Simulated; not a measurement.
# What PBE and r²SCAN cost for Ag3Zn

The system is a crystal of composition Ag3Zn. A relaxation of cell and atoms at the r²SCAN level (4 atoms, 16×16×16 k mesh) needed 9.7 min, on 1 thread of an Arm Neoverse V2. Every run below took under ten minutes.

Starting cell: 4 atoms, space group I4/mmm, edges of 4.969 Å, angles of 132.2°, 132.2° and 69.9°, 16.51 Å³ per atom. Relaxations of cell and atoms, computed with an electronic-structure code. Settings: no spin polarisation.

| Method | Basis | k mesh | Relaxed volume (Å³/atom) | Gap (eV) | Wall time | Hardware |
| --- | --- | --- | --- | --- | --- | --- |
| PBE | PAW, 420 eV | 16×16×16 | 17.07 | none | 6.4 min | 1 thread, Arm Neoverse V1 |
| PBEsol | PAW, 420 eV | 14×14×14 | 15.98 | none | 75 s | 2 threads, Intel Xeon Platinum 8259CL (Cascade Lake) |
| r²SCAN | PAW, 500 eV | 16×16×16 | 16.48 | none | 9.7 min | 1 thread, Arm Neoverse V2 |

No ratio to PBE is drawn for r²SCAN, since the runs differ in hardware and settings.

The r²SCAN run was launched with `dft run input.yaml --threads 1 --pin off --max-ram 3072MiB --backend cpu --events-out ev --progress --plain --runs-dir out`.

Times are wall-clock times, each measured once on a host shared with other jobs, which makes it rough. The times of the program are those of a development build of December 2026. Results belong to these settings; their convergence is not shown here.
